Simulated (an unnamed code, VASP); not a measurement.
How long does HSE06 take for Al31N32?

The system is a supercell of composition Al31N32 with a charge of +1 per cell. A run at the HSE06 level (63 atoms, 1×1×1 shifted k mesh) needed 55 s in the unnamed code, on one NVIDIA H100 GPU and 2 threads of an AMD EPYC 7R13 (Zen 3).

Cell: 63 atoms, edges of 8.755 Å, angles of 90°, 10.65 Å³ per atom. Single point with forces, populations and analysis of states, computed with the unnamed code. Settings: plane waves to 420 eV with PAW; a 1×1×1 shifted k mesh; spin-polarised; symmetry off. HSE06 took 55 s on one NVIDIA H100 GPU and 2 threads of an AMD EPYC 7R13 (Zen 3). Result: gap 2.15 eV, largest force 0.478 eV/Å, net moment 2.00 μB.

Cell: 63 atoms, edges of 8.755 Å, angles of 90°, 10.65 Å³ per atom. Its atoms' positions may differ from those above. Single point with forces and stress, run with VASP 6.6.1. Settings: plane waves to 520 eV with PAW (Al, N); a 1×1×1 shifted k mesh; no spin polarisation; symmetry off; PBEsol. Result: largest force 0.290 eV/Å.

A busy host probably lengthened the run of PBEsol.

The HSE06 run was launched with:
    dft run in.yaml --threads 2 --pin off --max-ram 20900MiB --runs-dir r --events-out ev --progress --plain --backend cuda --devices 0, --max-vram 18GiB

Each time is the wall time of a single run on a host shared with other jobs, which makes it rough. Other jobs may have used the GPU too. The unnamed code was a development build of December 2026, and later builds may differ in speed. With spin, its times can include a search for a lower state. Gaps lie between the cell's highest filled and lowest empty level on the k mesh. The 1×1×1 mesh is coarse, and a denser one would cost more. Some runs may not have reached the lowest state. The results hold for the settings shown, and need not be converged.
